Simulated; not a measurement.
# Timings for C3H9BO: r²SCAN, CCSD(T) and more

C3H9BO (SMILES BC(C)CO) has 14 atoms, and is taken here as neutral and with spin multiplicity 1. A run at the CCSD(T)/def2-SVP level (115 basis functions) finished in 27 s, on 2 threads of an AMD EPYC (Zen 3). Every run below took under a minute.

Neighbour distances include: C–O 1.41 Å, C–C 1.53 to 1.54 Å, B–C 1.55 Å, O–H 0.98 Å. Single points, run with an electronic-structure code. Each run used 2 threads of an AMD EPYC (Zen 3).

| Method | Basis | Energy (hartree) | Correlation energy (hartree) | Wall time | Notes |
| --- | --- | --- | --- | --- | --- |
| MP2 | def2-TZVPP (281 functions) | −219.31152 | −0.87166 | 16 s | 5 frozen orbitals |
| CCSD(T) | def2-SVP (115 functions) | −218.97916 | −0.78678 | 27 s | 5 frozen orbitals |

No ratio is drawn from the two times, since the runs differ in settings.

Another geometry was used too. Neighbour distances include: C–O 1.42 Å, C–C 1.53 Å, B–C 1.57 Å, O–H 0.96 Å. Single point, run with an electronic-structure code. Settings: def2-SVP (115 functions); no search from other starts. r²SCAN-D4 took 4.2 s on 2 threads of an AMD EPYC (Zen 3). Result: energy −219.46916 hartree, HOMO–LUMO gap 4.30 eV.

The CCSD(T)/def2-SVP run was launched with `dft run input.yaml --threads 2 --pin off --max-ram 5220MiB --events-out events.jsonl --progress --plain --runs-dir runs`.

Times are wall-clock times, each measured once on a host shared with other jobs, which makes it rough. The times of the program are those of a development build of December 2026. Unless noted, its times include a search for a lower state from other starts. The results hold for the settings shown, and need not be converged.
